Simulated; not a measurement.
# C6H7NO: results and run times by method

C6H7NO has 15 atoms, and is taken here with a charge of +1 and with spin multiplicity 2. A run at the CCSD(T)/def2-TZVPP level (346 basis functions) took 2.1 min, on one NVIDIA H100 GPU and 2 threads of an AMD EPYC 7R13 (Zen 3). Every run below took under five minutes.

Neighbour distances include: C–O 1.36 Å, C–N 1.38 Å, C–C 1.38 to 1.40 Å, O–H 0.96 Å. Single points, computed with an electronic-structure code. Settings: unrestricted. Hardware for each run: one NVIDIA H100 GPU and 2 threads of an AMD EPYC 7R13 (Zen 3).

| Method | Basis | Energy (hartree) | Correlation energy (hartree) | Wall time | Notes |
| --- | --- | --- | --- | --- | --- |
| PBE-D4 | def2-TZVPP (346 functions) | −362.26845 | – | 9.0 s |  |
| r²SCAN-D4 | def2-TZVPP (346 functions) | −362.50096 | – | 7.0 s |  |
| B3LYP-D4 | def2-TZVPP (346 functions) | −362.71887 | – | 6.0 s |  |
| PBE0-D4 | def2-TZVPP (346 functions) | −362.28412 | – | 6.0 s |  |
| ωB97M-V | def2-TZVPP (346 functions) | −362.55279 | – | 18 s |  |
| B2PLYP | def2-TZVPP (346 functions) | −362.39196 | – | 9.5 s | 8 frozen orbitals |
| MP2 | def2-QZVPP (666 functions) | −361.92204 | −1.41217 | 20 s | 8 frozen orbitals |
| CCSD(T) | def2-TZVPP (346 functions) | −361.93289 | −1.43842 | 2.1 min | 8 frozen orbitals |

No ratio to PBE-D4/def2-TZVPP is drawn for the higher levels, because of different settings or searches for a lower state. ⟨S²⟩ of the unrestricted determinant reaches 1.05, against 0.75 for a pure spin state.

The CCSD(T)/def2-TZVPP run was launched with `dft run in.yaml --threads 2 --pin off --events-out ev --progress --plain --max-ram 32768MiB --backend cuda --devices 0, --max-vram 18GiB`.

Each time is the wall time of a single run on a host shared with other jobs, which makes it rough. Other jobs may have used the GPU too. The times of the program are those of a development build of December 2026. Unless noted, its times include a search for a lower state from other starts. Results belong to these settings; their convergence is not shown here.
